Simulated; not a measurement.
# The cost of calculations on C3H5O

C3H5O (SMILES C=C(C)[O-]) has 9 atoms, and is taken here with a charge of −1 and with spin multiplicity 3, which need not be its ground state. A run at the PBE0/def2-TZVPD level (196 basis functions) took 6.6 s, on 2 threads of an AMD EPYC 9R45 (Zen 5). Every run below took under ten seconds.

Neighbour distances: C–O 1.27 Å, C–C 1.38 to 1.54 Å, C–H 1.09 to 1.10 Å. Single point, computed with an electronic-structure code. Settings: def2-TZVPD (196 functions); unrestricted. PBE0 took 6.6 s on 2 threads of an AMD EPYC 9R45 (Zen 5). Result: energy −192.29601 hartree.

Another geometry was used too. Neighbour distances: C–O 1.27 Å, C–C 1.36 to 1.55 Å, C–H 1.08 to 1.09 Å. Single point, run with an electronic-structure code. Settings: def2-SVPD (123 functions); unrestricted; no search from other starts. r²SCAN-D4 took 2.2 s on 2 threads of an AMD EPYC 9R45 (Zen 5). Result: energy −192.18138 hartree.

The PBE0/def2-TZVPD run was launched with `dft run input.yaml --threads 2 --pin off --max-ram 4350MiB --events-out events.jsonl --progress --plain --runs-dir runs`.

Each time is the wall time of a single run on a host shared with other jobs, which makes it rough. The program was a development build of December 2026, and later builds may differ in speed. Unless noted, its times include a search for a lower state from other starts. Results belong to these settings; their convergence is not shown here.
